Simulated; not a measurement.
# Timings for SnH4O3: LC-ωPBE and PBE0

SnH4O3 has 8 atoms, and is taken here with a charge of +1 and with spin multiplicity 2. A run at the PBE0/def2-TZVPD level (212 basis functions) finished in 32 s, on 2 threads of an Arm Neoverse V2.

Neighbour distances: Sn–O 1.95 Å, Sn–H 1.69 Å, O–H 0.96 Å. Single point with forces, run with an electronic-structure code. Settings: ANO-RCC-VTZP (214 functions); unrestricted. LC-ωPBE took 43 s on 4 threads of an Arm Neoverse V2. Result: energy −6403.91629 hartree.

Another geometry was used too. Neighbour distances: Sn–O 1.98 Å, Sn–H 1.70 Å, O–H 0.97 Å. Single point, run with an electronic-structure code. Settings: def2-TZVPD (212 functions); unrestricted; core potential. PBE0 took 32 s on 2 threads of an Arm Neoverse V2. Result: energy −441.89801 hartree.

The PBE0/def2-TZVPD run was launched with `dft run input.yaml --threads 2 --pin off --max-ram 5220MiB --events-out events.jsonl --progress --plain --runs-dir runs`.

Each time is the wall time of a single run on a host shared with other jobs, which makes it rough. The times of the program are those of a development build of December 2026. Unless noted, its times include a search for a lower state from other starts. Results belong to these settings; their convergence is not shown here.
